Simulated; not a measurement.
# C11H8O2 at 2 levels of theory: results, times and hardware

C11H8O2 has 21 atoms, and is taken here with a charge of +1 and with spin multiplicity 2. A run at the ωB97X/def2-mTZVPP level (297 basis functions) took 23 s, on one NVIDIA H100 GPU and 5 threads of an AMD EPYC 7R13 (Zen 3). Every run below took under a minute.

Neighbour distances: C–O 1.20 to 1.35 Å, C–C 1.36 to 1.48 Å, O–H 0.97 Å, C–H 1.08 Å. Single points, run with an electronic-structure code.

| Method | Basis | Energy (hartree) | Wall time | Hardware | Notes |
| --- | --- | --- | --- | --- | --- |
| wPBEh | STO-3G (73 functions) | −566.39805 | 18 s | 5 threads, AMD EPYC 7R13 (Zen 3) | unrestricted; also forces |
| ωB97X | def2-mTZVPP (297 functions) | −574.19050 | 23 s | 1 × NVIDIA H100 + 5 threads, AMD EPYC 7R13 (Zen 3) | restricted open-shell |

No cost ratio is given, since the runs differ in hardware and settings.

The ωB97X/def2-mTZVPP run was launched with `dft run in.yaml --threads 5 --pin off --events-out ev --progress --plain --max-ram 66560MiB --backend cuda --devices 0, --max-vram 37GiB`.

Each time is the wall time of a single run on a shared host, where other jobs can slow it. Other jobs may have used the GPU too. The program was a development build of December 2026, and later builds may differ in speed. Unless noted, its times include a search for a lower state from other starts. The results hold for the settings shown, and need not be converged.
